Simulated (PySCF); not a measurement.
# What PBE and B3LYP cost for C2H7NSi2

C2H7NSi2 (SMILES N[SiH2]C#C[SiH3]) has 12 atoms, and is taken here as neutral and with spin multiplicity 1. An NMR calculation at the B3LYP/pcSseg-2 level (292 basis functions) took 31 s in PySCF, on 1 thread of an Arm Neoverse V2. Every run below took under a minute.

Neighbour distances include: Si–N 1.73 Å, Si–C 1.83 to 1.85 Å, C–C 1.23 Å, Si–H 1.49 Å. NMR calculations, run with PySCF 2.14.0 (with in-house routines). Settings: pcSseg-2 (292 functions); density fitting. Each run used 1 thread of an Arm Neoverse V2.
- BP86: 37 s; mean C shielding 62.6 ppm, mean H shielding 27.90 ppm, HOMO–LUMO gap 4.70 eV
- PBE: 36 s; mean C shielding 62.1 ppm, mean H shielding 27.84 ppm, HOMO–LUMO gap 4.66 eV
- B3LYP: 31 s; mean C shielding 61.1 ppm, mean H shielding 28.16 ppm, HOMO–LUMO gap 6.47 eV
- CAM-B3LYP: 45 s; mean C shielding 61.6 ppm, mean H shielding 28.13 ppm, HOMO–LUMO gap 9.34 eV
- PBE0: 31 s; mean C shielding 64.4 ppm, mean H shielding 27.98 ppm, HOMO–LUMO gap 6.91 eV

With matching settings and hardware, PBE0 took about 0.84 times as long as PBE. A ratio under one can come from fewer iterations or a quieter host.

Times are wall-clock times, each measured once on a host shared with other jobs, which makes it rough. Results belong to these settings; their convergence is not shown here.
